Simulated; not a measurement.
What PBE and PBE0 cost for Zr7O15Cl

The system is a supercell of composition Zr7O15Cl. A run at the PBE0 level (23 atoms, 1×1×1 shifted k mesh) took 63 s, on 8 threads of an Intel Xeon 6975P-C (Granite Rapids), building on an earlier run. Every run below took under five minutes.

Cell: 23 atoms, edges of 7.358 Å, angles of 121°, 121° and 88.2°, 12.05 Å³ per atom. Single points with forces, run with an electronic-structure code. Settings: plane waves to 420 eV with PAW (an earlier set); a 1×1×1 shifted k mesh; spin-polarised; total moment held. Each run used 8 threads of an Intel Xeon 6975P-C (Granite Rapids).

Method  Gap (eV)  Largest force (eV/Å)  Net moment (μB)  Wall time  Notes
PBE     0.21      9.281                 3.00             1.6 s
PBE0    2.79      9.702                 1.00             63 s       started from an earlier run

No cost ratio is given, since the runs differ in settings. The gap is 2.58 eV wider with PBE0 than with PBE. The forces show that the atoms are well away from equilibrium.

The PBE0 run was launched with:
    dft run input.yaml --threads 8 --pin off --max-ram 18841MiB --backend cpu --events-out ev --progress --plain --runs-dir out

Each time is the wall time of a single run on a shared host, where other jobs can slow it. The program was a development build of December 2026, and later builds may differ in speed. With spin, its times can include a search for a lower state. Gaps lie between the cell's highest filled and lowest empty level on the k mesh. The 1×1×1 mesh is coarse, and a denser one would cost more. Results belong to these settings; their convergence is not shown here.
